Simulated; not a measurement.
# What HF and r²SCAN cost for Si2NH5F3

Si2NH5F3 (SMILES [NH3+][Si](F)(F)[SiH2]F) has 11 atoms, and is taken here with a charge of +1 and with spin multiplicity 1. A run at the r²SCAN-D4/def2-SVP level (117 basis functions) took 2.5 s, on 2 threads of an Arm Neoverse V1. Every run below took under ten seconds.

Neighbour distances include: Si–Si 2.33 Å, Si–F 1.59 to 1.61 Å, Si–N 1.93 Å, Si–H 1.45 Å. Single points, run with an electronic-structure code. Each run used 2 threads of an Arm Neoverse V1.
- r²SCAN-D4 (def2-SVP, 117 functions; no search from other starts): 2.5 s; energy −935.53588 hartree
- HF (STO-3G, 43 functions): 0.20 s; energy −921.92025 hartree

No ratio is drawn from the two times, since the runs differ in settings.

The r²SCAN-D4/def2-SVP run was launched with `dft run input.yaml --threads 2 --pin off --max-ram 4350MiB --events-out events.jsonl --progress --plain --runs-dir runs`.

Times are wall-clock times, each measured once on a host shared with other jobs, which makes it rough. The program was a development build of December 2026, and later builds may differ in speed. Unless noted, its times include a search for a lower state from other starts. The results hold for the settings shown, and need not be converged.
